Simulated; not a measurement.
# Timings for C2H2OZn: HF and r²SCAN

C2H2OZn has 6 atoms, and is taken here as neutral and with spin multiplicity 1. A run at the r²SCAN-D4/def2-SVP level (83 basis functions) finished in 3.3 s, on 2 threads of an Intel Xeon at 2.5 GHz (Skylake/Cascade Lake). Every run below took under ten seconds.

Neighbour distances include: Zn–O 2.22 Å, Zn–C 2.34 to 2.46 Å, C–O 1.19 Å, C–C 1.36 Å. Single points, run with an electronic-structure code. Each one ran with 2 threads of an Intel Xeon at 2.5 GHz (Skylake/Cascade Lake).
- r²SCAN-D4 (def2-SVP, 83 functions; no search from other starts): 3.3 s; energy −1931.48148 hartree
- HF (STO-3G, 35 functions): 7.8 s; energy −1906.87300 hartree

No ratio is drawn from the two times, since the runs differ in settings.

The r²SCAN-D4/def2-SVP run was launched with `dft run input.yaml --threads 2 --pin off --max-ram 4350MiB --events-out events.jsonl --progress --plain --runs-dir runs`.

Times are wall-clock times, each measured once on a host shared with other jobs, which makes it rough. The times of the program are those of a development build of December 2026. Unless noted, its times include a search for a lower state from other starts. Results belong to these settings; their convergence is not shown here.
